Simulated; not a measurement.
# Timings for NaAlHSOBr: r²SCAN, CCSD(T) and more

NaAlHSOBr has 6 atoms, and is taken here as neutral and with spin multiplicity 1. A run at the CCSD(T)/def2-SVP level (102 basis functions) finished in 37 s, on 2 threads of an AMD EPYC (Zen 3). Every run below took under a minute.

Neighbour distances include: Al–Br 2.40 Å, Na–Br 2.74 Å, Al–S 2.03 Å, Na–Al 3.22 Å. Single points, run with an electronic-structure code. Hardware for each run: 2 threads of an AMD EPYC (Zen 3).
- MP2 (def2-TZVPP, 209 functions; 21 frozen orbitals): 23 s; energy −3450.38195 hartree, correlation energy −0.93321 hartree
- CCSD(T) (def2-SVP, 102 functions; 21 frozen orbitals): 37 s; energy −3449.40323 hartree, correlation energy −0.64386 hartree

No cost ratio is given, since the runs differ in settings.

Another geometry was used too. Neighbour distances include: Al–Br 2.37 Å, Na–Br 2.62 Å, Al–S 2.07 Å, Na–Al 2.97 Å. Single point, computed with an electronic-structure code. Settings: def2-SVP (102 functions); no search from other starts. r²SCAN-D4 took 6.7 s on 2 threads of an AMD EPYC (Zen 3). Result: energy −3452.36360 hartree.

The CCSD(T)/def2-SVP run was launched with `dft run input.yaml --threads 2 --pin off --max-ram 4350MiB --events-out events.jsonl --progress --plain --runs-dir runs`.

Each time is the wall time of a single run on a host shared with other jobs, which makes it rough. The times of the program are those of a development build of December 2026. Unless noted, its times include a search for a lower state from other starts. Results belong to these settings; their convergence is not shown here.
